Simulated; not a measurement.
Timings for CH4ClNSi: LDA, CCSD(T) and more

CH4ClNSi (SMILES C=N[SiH2]Cl) has 8 atoms, and is taken here as neutral and with spin multiplicity 1. A run at the CCSD(T)/def2-TZVPP level (202 basis functions) finished in 70 s, on 2 threads of an Arm Neoverse V1. Every run below took under five minutes.

Neighbour distances include: Si–Cl 2.07 Å, Si–N 1.72 Å, C–N 1.26 Å, Si–H 1.48 Å. Single points, computed with an electronic-structure code. Each one ran with 2 threads of an Arm Neoverse V1.

Method      Basis                       Energy (hartree)  Correlation energy (hartree)  HOMO–LUMO gap (eV)  Dipole (D)  Wall time  Notes
LDA         def2-TZVPP (202 functions)  −841.58280        –                             3.66                –           1.4 s
revPBE-D4   def2-TZVPP (202 functions)  −844.90491        –                             3.84                –           2.4 s
B97M-V      def2-TZVPP (202 functions)  −844.85926        –                             4.52                –           12 s
r²SCAN-D4   def2-TZVPP (202 functions)  −844.94958        –                             4.28                1.18        6.0 s      also forces
HSE06-D4    def2-TZVPP (202 functions)  −844.65764        –                             5.52                –           3.6 s
PBE0-D4     def2-TZVPP (202 functions)  −844.67739        –                             6.31                –           3.5 s
r²SCAN0-D4  def2-TZVPP (202 functions)  −844.93014        –                             6.63                –           6.5 s
B2PLYP      def2-TZVPP (202 functions)  −844.73350        –                             –                   –           6.0 s      12 frozen orbitals
MP2         def2-QZVPP (374 functions)  −843.94033        −0.72118                      –                   –           20 s       12 frozen orbitals
RPA@PBE     def2-TZVPP (202 functions)  −844.26170        −1.11991                      –                   –           5.5 s      12 frozen orbitals
CCSD(T)     def2-TZVPP (202 functions)  −843.93334        −0.74063                      –                   –           70 s       12 frozen orbitals

On like hardware and at like settings, B2PLYP/def2-TZVPP took about 4.1 times as long as LDA/def2-TZVPP, RPA@PBE/def2-TZVPP about 3.8 times and CCSD(T)/def2-TZVPP about 48 times. No ratio to LDA/def2-TZVPP is drawn for r²SCAN-D4/def2-TZVPP or MP2/def2-QZVPP, since the runs differ in settings.

The CCSD(T)/def2-TZVPP run was launched with:
    dft run in.yaml --threads 2 --pin off --events-out ev --progress --plain --max-ram 4352MiB

Times are wall-clock times, each measured once on a host shared with other jobs, which makes it rough. The program was a development build of December 2026, and later builds may differ in speed. Unless noted, its times include a search for a lower state from other starts. The results hold for the settings shown, and need not be converged.
